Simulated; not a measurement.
# Timings for C2H4IN: LDA, CCSD(T) and more

C2H4IN (SMILES C=C(N)I) has 8 atoms, and is taken here as neutral and with spin multiplicity 1. A run at the CCSD(T)/def2-TZVPP level (199 basis functions) finished in 2.0 min, on 2 threads of an Arm Neoverse V2.

Neighbour distances include: C–I 2.10 Å, C–N 1.38 Å, C–C 1.33 Å, N–H 1.01 Å. Single points, run with an electronic-structure code. Settings: core potential. Hardware for each run: 2 threads of an Arm Neoverse V2.

| Method | Basis | Energy (hartree) | Correlation energy (hartree) | HOMO–LUMO gap (eV) | Dipole (D) | Wall time | Notes |
| --- | --- | --- | --- | --- | --- | --- | --- |
| LDA | def2-TZVPP (199 functions) | −429.51750 | – | 3.55 | – | 1.1 s |  |
| BLYP-D4 | def2-TZVPP (199 functions) | −431.01539 | – | 3.51 | – | 2.0 s |  |
| B97M-V | def2-TZVPP (199 functions) | −431.08486 | – | 4.08 | – | 9.0 s |  |
| r²SCAN-D4 | def2-TZVPP (199 functions) | −431.14706 | – | 4.00 | 2.10 | 4.9 s | also forces |
| HSE06-D4 | def2-TZVPP (199 functions) | −430.95780 | – | 4.84 | – | 3.0 s |  |
| PBE0-D4 | def2-TZVPP (199 functions) | −430.96704 | – | 5.62 | – | 2.8 s |  |
| r²SCAN0-D4 | def2-TZVPP (199 functions) | −431.10391 | – | 5.89 | – | 4.7 s |  |
| PBE-QIDH | def2-TZVPP (199 functions) | −430.78685 | – | – | – | 6.0 s | 7 frozen orbitals |
| MP2 | def2-QZVPP (373 functions) | −430.44821 | −1.24486 | – | – | 17 s | 7 frozen orbitals |
| RPA@PBE | def2-TZVPP (199 functions) | −430.63477 | −1.47969 | – | – | 6.5 s | 7 frozen orbitals |
| CCSD(T) | def2-TZVPP (199 functions) | −430.25841 | −1.06259 | – | – | 2.0 min | 7 frozen orbitals |

On like hardware and at like settings, PBE-QIDH/def2-TZVPP took about 5.2 times as long as LDA/def2-TZVPP, RPA@PBE/def2-TZVPP about 5.7 times and CCSD(T)/def2-TZVPP about 100 times. No ratio to LDA/def2-TZVPP is drawn for r²SCAN-D4/def2-TZVPP or MP2/def2-QZVPP, since the runs differ in settings.

The CCSD(T)/def2-TZVPP run was launched with `dft run in.yaml --threads 2 --pin off --events-out ev --progress --plain --max-ram 4352MiB`.

Times are wall-clock times, each measured once on a host shared with other jobs, which makes it rough. The program was a development build of December 2026, and later builds may differ in speed. Unless noted, its times include a search for a lower state from other starts. The results hold for the settings shown, and need not be converged.
